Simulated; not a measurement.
# Timings for Ga2P3: PBE, PBE0 and more

Ga2P3 has 5 atoms, and is taken here with a charge of +1 and with spin multiplicity 1. A run at the PBE0-D4/def2-TZVP level (207 basis functions) took 8.0 s, on 4 threads of an Arm Neoverse N1.

Neighbour distances: Ga–P 2.55 Å, P–P 2.19 to 2.36 Å. Single points, computed with an electronic-structure code. Settings: def2-TZVP (207 functions); no search from other starts. Hardware for each run: 4 threads of an Arm Neoverse N1.
- PBE-D4 (started from an earlier run): 3.9 s; energy −4872.59178 hartree, HOMO–LUMO gap 1.30 eV
- r²SCAN-D4 (started from an earlier run): 11 s; energy −4873.50677 hartree, HOMO–LUMO gap 1.42 eV
- PBE0-D4: 8.0 s; energy −4872.72627 hartree, HOMO–LUMO gap 2.57 eV

No ratio to PBE-D4 is drawn for r²SCAN-D4 or PBE0-D4, because of different settings or a start from an earlier run.

The PBE0-D4 run was launched with `dft run in.yaml --threads 4 --pin off --events-out ev --progress --plain --max-ram 4787MiB`.

Times are wall-clock times, each measured once on a host shared with other jobs, which makes it rough. The program was a development build of December 2026, and later builds may differ in speed. The results hold for the settings shown, and need not be converged.
